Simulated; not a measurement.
# How long does CCSD(T) take for C4H6N2SSe?

C4H6N2SSe (SMILES CSc1cn[se]c1N) has 14 atoms, and is taken here as neutral and with spin multiplicity 1. A run at the CCSD(T)/def2-SVP level (164 basis functions) took 76 s, on 4 threads of an Arm Neoverse V2.

Neighbour distances include: N–Se 1.83 Å, C–Se 1.87 Å, C–S 1.76 to 1.82 Å, C–N 1.30 to 1.35 Å. Single points, computed with an electronic-structure code. Each one ran with 4 threads of an Arm Neoverse V2.
- MP2 (def2-TZVPP, 360 functions; 20 frozen orbitals): 15 s; energy −3062.82224 hartree, correlation energy −1.50752 hartree
- CCSD(T) (def2-SVP, 164 functions; 20 frozen orbitals): 76 s; energy −3061.89622 hartree, correlation energy −1.32453 hartree

No cost ratio is given, since the runs differ in settings.

Another geometry was used too. Neighbour distances include: N–Se 1.80 Å, C–Se 1.87 Å, C–S 1.77 to 1.82 Å, C–N 1.30 to 1.36 Å. Single point, computed with an electronic-structure code. Settings: def2-SVP (164 functions); no search from other starts. r²SCAN-D4 took 2.9 s on 4 threads of an Arm Neoverse V2. Result: energy −3064.47446 hartree.

The CCSD(T)/def2-SVP run was launched with `dft run input.yaml --threads 4 --pin off --max-ram 7830MiB --events-out events.jsonl --progress --plain --runs-dir runs`.

Each time is the wall time of a single run on a host shared with other jobs, which makes it rough. The program was a development build of December 2026, and later builds may differ in speed. Unless noted, its times include a search for a lower state from other starts. The results hold for the settings shown, and need not be converged.
